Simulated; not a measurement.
# What PBE and CCSD(T) cost for C2H4OSi

C2H4OSi has 8 atoms, and is taken here as neutral and with spin multiplicity 1. A run at the CCSD(T)/def2-TZVPP level (191 basis functions) finished in 54 s, on 2 threads of an Arm Neoverse V2. Every run below took under a minute.

Neighbour distances: Si–C 1.80 to 2.16 Å, C–C 1.34 Å, O–H 0.96 to 0.97 Å, C–H 1.08 to 1.14 Å. No bond of normal length joins C2H2Si and H2O, which come within 2.23 Å. Single points, run with an electronic-structure code. Settings: def2-TZVPP (191 functions). Each run used 2 threads of an Arm Neoverse V2.

| Method | Energy (hartree) | Correlation energy (hartree) | HOMO–LUMO gap (eV) | Wall time | Notes |
| --- | --- | --- | --- | --- | --- |
| PBE-D4 | −442.95567 | – | – | 1.9 s |  |
| r²SCAN-D4 | −443.16401 | – | – | 4.1 s |  |
| B3LYP-D4 | −443.30809 | – | – | 2.9 s |  |
| PBE0-D4 | −442.97969 | – | 4.90 | 2.9 s |  |
| ωB97M-V | −443.19971 | – | – | 9.0 s |  |
| CCSD(T) | −442.52740 | −0.74707 | – | 54 s | 8 frozen orbitals |

On like hardware and at like settings, r²SCAN-D4 took about 2.1 times as long as PBE-D4, ωB97M-V about 4.6 times and CCSD(T) about 28 times.

The CCSD(T) run was launched with `dft run in.yaml --threads 2 --pin off --events-out ev --progress --plain --max-ram 4352MiB`.

Each time is the wall time of a single run on a shared host, where other jobs can slow it. The times of the program are those of a development build of December 2026. Unless noted, its times include a search for a lower state from other starts. Results belong to these settings; their convergence is not shown here.
